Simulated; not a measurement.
Timings for C2H8GaNO: BLYP, CCSD(T) and more

C2H8GaNO (SMILES C[O][Ga]([CH3])[NH2]) has 13 atoms, and is taken here as neutral and with spin multiplicity 1. A run at the CCSD(T)/def2-TZVPP level (284 basis functions) took 8.5 s, on one NVIDIA H100 GPU and 2 threads of an AMD EPYC 7R13 (Zen 3). Every run below took under a minute.

Neighbour distances include: Ga–O 1.79 Å, Ga–N 1.82 Å, Ga–C 1.95 Å, C–O 1.40 Å. Single points, run with an electronic-structure code. Hardware for each run: one NVIDIA H100 GPU and 2 threads of an AMD EPYC 7R13 (Zen 3).

Method     Basis                       Energy (hartree)  Correlation energy (hartree)  HOMO–LUMO gap (eV)  Dipole (D)  Wall time  Notes
BLYP-D4    def2-TZVPP (284 functions)  −2136.00026       –                             4.92                –           7.0 s
revPBE-D4  def2-TZVPP (284 functions)  −2135.80675       –                             5.06                –           5.5 s
B97M-V     def2-TZVPP (284 functions)  −2135.58834       –                             5.48                –           4.0 s
r²SCAN-D4  def2-TZVPP (284 functions)  −2135.86559       –                             5.80                1.78        8.1 s      also forces
HSE06-D4   def2-TZVPP (284 functions)  −2135.48789       –                             6.56                –           3.2 s
LC-ωPBE    def2-TZVPP (284 functions)  −2135.62066       –                             12.34               –           3.7 s
PBE0-D4    def2-TZVPP (284 functions)  −2135.50030       –                             7.34                –           3.2 s
PBE-QIDH   def2-TZVPP (284 functions)  −2135.13206       –                             –                   –           7.5 s      13 frozen orbitals
MP2        def2-QZVPP (557 functions)  −2134.48466       −1.34532                      –                   –           8.5 s      13 frozen orbitals
RPA@PBE    def2-TZVPP (284 functions)  −2134.67328       −1.65808                      –                   –           13 s       13 frozen orbitals
CCSD(T)    def2-TZVPP (284 functions)  −2134.19864       −1.11030                      –                   –           8.5 s      13 frozen orbitals

No ratio to BLYP-D4/def2-TZVPP is drawn for the higher levels, because of different settings or a GPU on a shared host. A busy host probably lengthened several of these runs.

The CCSD(T)/def2-TZVPP run was launched with:
    dft run in.yaml --threads 2 --pin off --events-out ev --progress --plain --max-ram 32768MiB --backend cuda --devices 0, --max-vram 18GiB

Each time is the wall time of a single run on a host shared with other jobs, which makes it rough. Other jobs may have used the GPU too. The program was a development build of December 2026, and later builds may differ in speed. Unless noted, its times include a search for a lower state from other starts. Results belong to these settings; their convergence is not shown here.
